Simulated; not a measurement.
# The cost of calculations on B16GeN18

The system is a supercell of composition B16GeN18. A run at the HSE06 level (35 atoms, 1×1×1 shifted k mesh) needed 6.3 s, on one NVIDIA H100 GPU and 2 threads of an AMD EPYC 7R13 (Zen 3), building on an earlier run. Every run below took under ten seconds.

Cell: 35 atoms, edges of 7.465, 7.465 and 6.495 Å, angles of 90°, 90° and 120°, 8.96 Å³ per atom. Single points with forces, run with an electronic-structure code. Settings: a 1×1×1 shifted k mesh; no spin polarisation. Hardware for each run: one NVIDIA H100 GPU and 2 threads of an AMD EPYC 7R13 (Zen 3).

| Method | Basis | Gap (eV) | Largest force (eV/Å) | Wall time | Notes |
| --- | --- | --- | --- | --- | --- |
| PBE | PAW (an earlier set), 550 eV | 1.38 | 0.021 | 1.7 s |  |
| r²SCAN | PAW (an earlier set), 500 eV | 1.61 | 0.542 | 2.2 s |  |
| HSE06 | PAW (an earlier set), 420 eV | 2.59 | 0.522 | 6.3 s | started from an earlier run; also populations and analysis of states |

No ratio to PBE is drawn for r²SCAN or HSE06, since the runs differ in settings.

Times are wall-clock times, each measured once on a host shared with other jobs, which makes it rough. Other jobs may have used the GPU too. The program was a development build of December 2026, and later builds may differ in speed. Gaps lie between the cell's highest filled and lowest empty level on the k mesh. The 1×1×1 mesh is coarse, and a denser one would cost more. The results hold for the settings shown, and need not be converged.
